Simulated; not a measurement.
The cost of calculations on COSe2

COSe2 (SMILES [Se]=C=[O+][Se-]) has 4 atoms, and is taken here as neutral and with spin multiplicity 1. A run at the r²SCAN-D4/def2-SVP level (92 basis functions) needed 1.6 s, on 2 threads of an Arm Neoverse V1. Every run below took under ten seconds.

Neighbour distances: Se–O 1.90 Å, C–Se 1.67 Å, C–O 1.19 Å. Single points, run with an electronic-structure code. Hardware for each run: 2 threads of an Arm Neoverse V1.

Method     Basis                    Energy (hartree)  Wall time  Notes
r²SCAN-D4  def2-SVP (92 functions)  −4915.60777       1.6 s      no search from other starts
HF         STO-3G (46 functions)    −4858.25320       0.81 s

No cost ratio is given, since the runs differ in settings.

The r²SCAN-D4/def2-SVP run was launched with:
    dft run input.yaml --threads 2 --pin off --max-ram 4350MiB --events-out events.jsonl --progress --plain --runs-dir runs

Each time is the wall time of a single run on a host shared with other jobs, which makes it rough. The program was a development build of December 2026, and later builds may differ in speed. Unless noted, its times include a search for a lower state from other starts. The results hold for the settings shown, and need not be converged.
